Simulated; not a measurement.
# What HF and r²SCAN cost for C6H10S

C6H10S (SMILES C=CSC1CCC1) has 17 atoms, and is taken here as neutral and with spin multiplicity 1. A run at the r²SCAN-D4/def2-SVP level (152 basis functions) finished in 2.2 s, on 4 threads of an Arm Neoverse V1. Every run below took under ten seconds.

Neighbour distances: C–S 1.76 to 1.83 Å, C–C 1.32 to 1.54 Å, C–H 1.08 to 1.09 Å. Single points, run with an electronic-structure code. Hardware for each run: 4 threads of an Arm Neoverse V1.
- r²SCAN-D4 (def2-SVP, 152 functions; no search from other starts): 2.2 s; energy −632.32243 hartree
- HF (STO-3G, 49 functions): 0.20 s; energy −623.38904 hartree

No cost ratio is given, since the runs differ in settings.

The r²SCAN-D4/def2-SVP run was launched with `dft run input.yaml --threads 4 --pin off --max-ram 7830MiB --events-out events.jsonl --progress --plain --runs-dir runs`.

Times are wall-clock times, each measured once on a host shared with other jobs, which makes it rough. The program was a development build of December 2026, and later builds may differ in speed. Unless noted, its times include a search for a lower state from other starts. Results belong to these settings; their convergence is not shown here.
